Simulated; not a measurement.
# What r²SCAN and CCSD(T) cost for C3H11PSi

C3H11PSi (SMILES CC(C)[SiH2]P) has 16 atoms, and is taken here as neutral and with spin multiplicity 1. A run at the CCSD(T)/def2-SVP level (133 basis functions) finished in 8.7 s, on 4 threads of an Arm Neoverse V2. Every run below took under ten seconds.

Neighbour distances include: Si–P 2.29 Å, Si–C 1.91 Å, C–C 1.54 Å, P–H 1.43 Å. Single points, computed with an electronic-structure code. Hardware for each run: 4 threads of an Arm Neoverse V2.
- MP2 (def2-TZVPP, 331 functions; 13 frozen orbitals): 5.1 s; energy −750.57032 hartree, correlation energy −0.82123 hartree
- CCSD(T) (def2-SVP, 133 functions; 13 frozen orbitals): 8.7 s; energy −750.16970 hartree, correlation energy −0.76910 hartree

No cost ratio is given, since the runs differ in settings.

Another geometry was used too. Neighbour distances include: Si–P 2.24 Å, Si–C 1.91 Å, C–C 1.52 to 1.53 Å, P–H 1.38 Å. Single point, run with an electronic-structure code. Settings: def2-SVP (133 functions); no search from other starts. r²SCAN-D4 took 1.4 s on 4 threads of an Arm Neoverse V2. Result: energy −751.37100 hartree.

The CCSD(T)/def2-SVP run was launched with `dft run input.yaml --threads 4 --pin off --max-ram 7830MiB --events-out events.jsonl --progress --plain --runs-dir runs`.

Each time is the wall time of a single run on a shared host, where other jobs can slow it. The program was a development build of December 2026, and later builds may differ in speed. Unless noted, its times include a search for a lower state from other starts. Results belong to these settings; their convergence is not shown here.
